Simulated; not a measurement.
The cost of calculations on C4H7NOSi

C4H7NOSi (SMILES N#CC1CC([SiH3])O1) has 14 atoms, and is taken here as neutral and with spin multiplicity 1. A run at the r²SCAN-D4/def2-SVP level (137 basis functions) needed 3.3 s, on 2 threads of an Arm Neoverse V2.

Neighbour distances include: Si–C 1.91 Å, C–O 1.43 to 1.45 Å, C–N 1.14 Å, C–C 1.45 to 1.54 Å. Single points, run with an electronic-structure code. Hardware for each run: 2 threads of an Arm Neoverse V2.

Method     Basis                     Energy (hartree)  HOMO–LUMO gap (eV)  Wall time  Notes
r²SCAN-D4  def2-SVP (137 functions)  −575.52982        5.43                3.3 s      no search from other starts
HF         STO-3G (46 functions)     −566.85380        –                   0.28 s

No ratio is drawn from the two times, since the runs differ in settings.

The r²SCAN-D4/def2-SVP run was launched with:
    dft run input.yaml --threads 2 --pin off --max-ram 5220MiB --events-out events.jsonl --progress --plain --runs-dir runs

Each time is the wall time of a single run on a host shared with other jobs, which makes it rough. The program was a development build of December 2026, and later builds may differ in speed. Unless noted, its times include a search for a lower state from other starts. The results hold for the settings shown, and need not be converged.
